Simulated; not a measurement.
# ZnH4SO2 at 12 levels of theory: results, times and hardware

ZnH4SO2 has 8 atoms, and is taken here as neutral and with spin multiplicity 1. A run at the CCSD(T)/def2-TZVPP level (224 basis functions) needed 84 s, on 8 threads of an AMD EPYC 7R43 (Zen 3). Every run below took under five minutes.

Neighbour distances: Zn–S 2.51 Å, Zn–O 1.79 to 1.88 Å, S–H 1.34 to 1.50 Å, O–H 0.96 Å. The geometry comes from a search for a transition state. Single points, computed with an electronic-structure code. Hardware for each run: 8 threads of an AMD EPYC 7R43 (Zen 3).

| Method | Basis | Energy (hartree) | Correlation energy (hartree) | HOMO–LUMO gap (eV) | Wall time | Notes |
| --- | --- | --- | --- | --- | --- | --- |
| BLYP-D4 | def2-TZVPP (224 functions) | −2330.63036 | – | – | 1.6 s |  |
| PBE-D4 | def2-TZVPP (224 functions) | −2329.97102 | – | – | 1.7 s |  |
| B97M-V | def2-TZVPP (224 functions) | −2330.05176 | – | – | 4.9 s |  |
| r²SCAN-D4 | def2-TZVPP (224 functions) | −2330.45139 | – | – | 3.0 s |  |
| HF | STO-3G (41 functions) | −2300.36450 | – | – | 0.80 s |  |
| B3LYP-D4 | def2-TZVPP (224 functions) | −2330.64071 | – | – | 2.7 s |  |
| PBE0-D4 | def2-TZVPP (224 functions) | −2330.01509 | – | 7.15 | 2.6 s |  |
| ωB97M-V | def2-TZVPP (224 functions) | −2330.38863 | – | – | 4.3 s |  |
| PBE-QIDH | def2-TZVPP (224 functions) | −2329.66116 | – | – | 3.7 s | 16 frozen orbitals |
| MP2 | def2-QZVPP (404 functions) | −2328.85348 | −1.30334 | – | 14 s | 16 frozen orbitals |
| RPA@PBE | def2-TZVPP (224 functions) | −2329.13931 | −1.73559 | – | 3.8 s | 16 frozen orbitals |
| CCSD(T) | def2-TZVPP (224 functions) | −2328.71194 | −1.22413 | – | 84 s | 16 frozen orbitals |

On like hardware and at like settings, PBE-QIDH/def2-TZVPP took about 2.1 times as long as PBE-D4/def2-TZVPP, RPA@PBE/def2-TZVPP about 2.2 times and CCSD(T)/def2-TZVPP about 49 times. No ratio to PBE-D4/def2-TZVPP is drawn for MP2/def2-QZVPP, since the runs differ in settings.

The CCSD(T)/def2-TZVPP run was launched with `dft run in.yaml --threads 8 --pin off --events-out ev --progress --plain --max-ram 19148MiB`.

Each time is the wall time of a single run on a shared host, where other jobs can slow it. The program was a development build of December 2026, and later builds may differ in speed. Unless noted, its times include a search for a lower state from other starts. Results belong to these settings; their convergence is not shown here.
